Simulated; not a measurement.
# The cost of calculations on Si11PO24

The system is a supercell of composition Si11PO24. A run at the HSE06 level (36 atoms, 1×1×1 shifted k mesh) needed 58 s, on 8 threads of an Arm Neoverse V1, building on an earlier run. Every run below took under a minute.

Cell: 36 atoms, edges of 7.454, 7.454 and 10.042 Å, angles of 70.3°, 70.3° and 71.4°, 13.36 Å³ per atom. Single points with forces, computed with an electronic-structure code. Settings: a 1×1×1 shifted k mesh; spin-polarised; total moment held. Each run used 8 threads of an Arm Neoverse V1.
- LDA (plane waves to 420 eV with PAW (an earlier set)): 5.1 s; gap 0.92 eV, largest force 0.447 eV/Å, net moment 1.00 μB
- PBE (plane waves to 550 eV with PAW (an earlier set)): 7.4 s; gap 1.34 eV, largest force 0.026 eV/Å, net moment 1.00 μB
- r²SCAN (plane waves to 500 eV with PAW (an earlier set)): 13 s; gap 2.15 eV, largest force 0.439 eV/Å, net moment 1.00 μB
- HSE06 (plane waves to 420 eV with PAW (an earlier set); started from an earlier run; also populations, field gradients and analysis of states): 58 s; gap 3.00 eV, largest force 0.586 eV/Å, net moment 1.00 μB

No ratio to PBE is drawn for r²SCAN or HSE06, since the runs differ in settings. From LDA to HSE06 the gap goes from 0.92 to 3.00 eV.

The HSE06 run was launched with `dft run input.yaml --threads 8 --pin off --max-ram 18841MiB --backend cpu --events-out ev --progress --plain --runs-dir out`.

Each time is the wall time of a single run on a shared host, where other jobs can slow it. The times of the program are those of a development build of December 2026. With spin, its times can include a search for a lower state. Gaps lie between the cell's highest filled and lowest empty level on the k mesh. The 1×1×1 mesh is coarse, and a denser one would cost more. The results hold for the settings shown, and need not be converged.
